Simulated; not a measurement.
# The cost of calculations on Ti36O71Cl

The system is a supercell of composition Ti36O71Cl with a charge of +1 per cell. A run at the HSE06 level (108 atoms, 1×1×1 k mesh) took 20 s, on one NVIDIA H100 GPU and 4 threads of an AMD EPYC 7R13 (Zen 3), building on an earlier run.

Cell: 108 atoms, edges of 11.396, 11.396 and 11.091 Å, angles of 110°, 110° and 90°, 11.67 Å³ per atom. Single points with forces, run with an electronic-structure code. Settings: no spin polarisation. Each run used one NVIDIA H100 GPU and 4 threads of an AMD EPYC 7R13 (Zen 3).
- PBE (plane waves to 420 eV with PAW (an earlier set); 2×2×2 shifted mesh; started from an earlier run; also populations and analysis of states): 13 s; gap 2.46 eV, largest force 0.097 eV/Å
- r²SCAN (plane waves to 500 eV with PAW (an earlier set); 1×1×1 mesh): 3.6 s; gap 2.65 eV, largest force 0.138 eV/Å
- HSE06 (plane waves to 420 eV with PAW (an earlier set); 1×1×1 mesh; started from an earlier run; also populations and analysis of states): 20 s; gap 3.76 eV, largest force 0.410 eV/Å

No ratio to PBE is drawn for r²SCAN or HSE06, since the runs differ in settings.

Each time is the wall time of a single run on a host shared with other jobs, which makes it rough. Other jobs may have used the GPU too. The times of the program are those of a development build of December 2026. Gaps lie between the cell's highest filled and lowest empty level on the k mesh. The results hold for the settings shown, and need not be converged.
